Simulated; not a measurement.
# Timings for CH2NaOSi: HF and r²SCAN

CH2NaOSi has 6 atoms, and is taken here with a charge of −1 and with spin multiplicity 1. A run at the r²SCAN-D4/def2-SVPD level (101 basis functions) finished in 1.6 s, on 2 threads of an Arm Neoverse V2.

Neighbour distances include: Na–Si 2.68 Å, Si–O 1.65 Å, Si–C 1.82 Å, Na–O 2.09 Å. Single points, run with an electronic-structure code. Each one ran with 2 threads of an Arm Neoverse V2.
- r²SCAN-D4 (def2-SVPD, 101 functions; no search from other starts): 1.6 s; energy −565.86830 hartree
- HF (STO-3G, 30 functions): 0.08 s; energy −557.48158 hartree

No cost ratio is given, since the runs differ in settings.

The r²SCAN-D4/def2-SVPD run was launched with `dft run input.yaml --threads 2 --pin off --max-ram 4350MiB --events-out events.jsonl --progress --plain --runs-dir runs`.

Each time is the wall time of a single run on a host shared with other jobs, which makes it rough. The times of the program are those of a development build of December 2026. Unless noted, its times include a search for a lower state from other starts. The results hold for the settings shown, and need not be converged.
